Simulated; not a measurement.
# What LDA and CCSD(T) cost for CH5AlInN

CH5AlInN has 9 atoms, and is taken here as neutral and with spin multiplicity 1. A run at the CCSD(T)/def2-TZVPP level (224 basis functions) finished in 1.7 min, on 4 threads of an Arm Neoverse V1. Every run below took under five minutes.

Neighbour distances include: In–Al 2.56 Å, In–N 2.28 Å, Al–N 1.94 Å, Al–C 1.94 Å. Single points, computed with an electronic-structure code. Settings: core potential. Each run used 4 threads of an Arm Neoverse V1.

| Method | Basis | Energy (hartree) | Correlation energy (hartree) | HOMO–LUMO gap (eV) | Dipole (D) | Wall time | Notes |
| --- | --- | --- | --- | --- | --- | --- | --- |
| LDA | def2-TZVPP (224 functions) | −526.24873 | – | 2.75 | – | 1.3 s |  |
| BLYP-D4 | def2-TZVPP (224 functions) | −528.37893 | – | 2.72 | – | 2.3 s |  |
| B97M-V | def2-TZVPP (224 functions) | −528.38312 | – | 2.94 | – | 9.0 s |  |
| r²SCAN-D4 | def2-TZVPP (224 functions) | −528.43577 | – | 3.16 | 0.82 | 5.5 s | also forces |
| HSE06-D4 | def2-TZVPP (224 functions) | −528.20889 | – | 3.69 | – | 3.3 s |  |
| PBE0-D4 | def2-TZVPP (224 functions) | −528.22186 | – | 4.43 | – | 3.0 s |  |
| r²SCAN0-D4 | def2-TZVPP (224 functions) | −528.38275 | – | 4.68 | – | 5.0 s |  |
| B2PLYP | def2-TZVPP (224 functions) | −528.02856 | – | – | – | 6.0 s | 11 frozen orbitals |
| MP2 | def2-QZVPP (416 functions) | −527.34184 | −0.97590 | – | – | 19 s | 11 frozen orbitals |
| RPA@PBE | def2-TZVPP (224 functions) | −527.48903 | −1.19508 | – | – | 6.0 s | 11 frozen orbitals |
| CCSD(T) | def2-TZVPP (224 functions) | −527.16117 | −0.80801 | – | – | 1.7 min | 11 frozen orbitals |

At the same numerical settings on the same kind of machine, B2PLYP/def2-TZVPP took about 4.6 times as long as LDA/def2-TZVPP, RPA@PBE/def2-TZVPP about 4.6 times and CCSD(T)/def2-TZVPP about 77 times. No ratio to LDA/def2-TZVPP is drawn for r²SCAN-D4/def2-TZVPP or MP2/def2-QZVPP, since the runs differ in settings.

The CCSD(T)/def2-TZVPP run was launched with `dft run in.yaml --threads 4 --pin off --events-out ev --progress --plain --max-ram 10444MiB`.

Each time is the wall time of a single run on a host shared with other jobs, which makes it rough. The times of the program are those of a development build of December 2026. Unless noted, its times include a search for a lower state from other starts. Results belong to these settings; their convergence is not shown here.
